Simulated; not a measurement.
# Be10O10: results and run times by method

Be10O10 has 20 atoms, and is taken here with a charge of −1 and with spin multiplicity 2. A run at the PBE0-D4/def2-SVP level (230 basis functions) finished in 29 s, on 4 threads of an Arm Neoverse V1. Every run below took under a minute.

Neighbour distances: Be–O 1.55 to 1.63 Å, Be–Be 2.05 to 2.07 Å. Single points, computed with an electronic-structure code. Settings: def2-SVP (230 functions); unrestricted; no search from other starts. Each run used 4 threads of an Arm Neoverse V1.
- PBE-D4 (started from an earlier run): 16 s; energy −899.29264 hartree
- revPBE-D4 (started from an earlier run): 16 s; energy −900.11867 hartree
- PBE0-D4: 29 s; energy −899.30620 hartree

No ratio to PBE-D4 is drawn for PBE0-D4, since the runs differ in settings. The highest filled level lies above zero in at least one run, where the extra charge is then held only by the finite basis.

The PBE0-D4 run was launched with `dft run in.yaml --threads 4 --pin off --events-out ev --progress --plain --max-ram 6963MiB`.

Times are wall-clock times, each measured once on a shared host, where other jobs can slow it. The times of the program are those of a development build of December 2026. The results hold for the settings shown, and need not be converged.
